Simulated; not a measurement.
# The cost of calculations on CH4SeSi2

CH4SeSi2 (SMILES C1=[SiH][Se][SiH2]1) has 8 atoms, and is taken here as neutral and with spin multiplicity 1. A run at the r²SCAN-D4/def2-SVP level (102 basis functions) took 2.5 s, on 1 thread of an Intel Xeon Platinum 8375C (Ice Lake). Every run below took under ten seconds.

Neighbour distances: Si–Se 2.25 to 2.46 Å, Si–C 1.79 to 1.86 Å, Si–H 1.45 to 1.46 Å, C–H 1.08 Å. Single points, computed with an electronic-structure code. Hardware for each run: 1 thread of an Intel Xeon Platinum 8375C (Ice Lake).

| Method | Basis | Energy (hartree) | Wall time | Notes |
| --- | --- | --- | --- | --- |
| r²SCAN-D4 | def2-SVP (102 functions) | −3020.45483 | 2.5 s | no search from other starts |
| HF | STO-3G (45 functions) | −2984.44134 | 0.67 s |  |

No cost ratio is given, since the runs differ in settings.

The r²SCAN-D4/def2-SVP run was launched with `dft run input.yaml --threads 1 --pin off --max-ram 2610MiB --events-out events.jsonl --progress --plain --runs-dir runs`.

Each time is the wall time of a single run on a host shared with other jobs, which makes it rough. The times of the program are those of a development build of December 2026. Unless noted, its times include a search for a lower state from other starts. Results belong to these settings; their convergence is not shown here.
